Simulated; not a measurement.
Timings for CFGaSi: PBE0, CCSD(T) and more

CFGaSi (SMILES F[C]1=[Si+][Ga]1) has 4 atoms, and is taken here with a charge of +1 and with spin multiplicity 2. A run at the CCSD(T)/def2-SVP level (78 basis functions) finished in 56 s, on 1 thread of an Intel Xeon at 2.5 GHz (Skylake/Cascade Lake).

Neighbour distances: Ga–Si 2.71 Å, Ga–C 2.39 Å, Si–C 1.73 Å, C–F 1.27 Å. Single points, run with an electronic-structure code. Settings: unrestricted. Each run used 1 thread of an Intel Xeon at 2.5 GHz (Skylake/Cascade Lake).

Method   Basis                       Energy (hartree)  Correlation energy (hartree)  Wall time  Notes
PBE0     def2-TZVPD (174 functions)  −2351.45810       –                             74 s       also forces
MP2      def2-TZVPP (152 functions)  −2349.83395       −0.64511                      1.9 min    16 frozen orbitals
CCSD(T)  def2-SVP (78 functions)     −2349.25576       −0.59390                      56 s       16 frozen orbitals

No ratio to PBE0/def2-TZVPD is drawn for MP2/def2-TZVPP or CCSD(T)/def2-SVP, since the runs differ in settings. ⟨S²⟩ of the unrestricted determinant reaches 1.13, against 0.75 for a pure spin state. The T1 diagnostic reaches 0.045, so coupled cluster is less dependable here than usual.

The CCSD(T)/def2-SVP run was launched with:
    dft run input.yaml --threads 1 --pin off --max-ram 2610MiB --events-out events.jsonl --progress --plain --runs-dir runs

Each time is the wall time of a single run on a shared host, where other jobs can slow it. The times of the program are those of a development build of December 2026. Unless noted, its times include a search for a lower state from other starts. The results hold for the settings shown, and need not be converged.
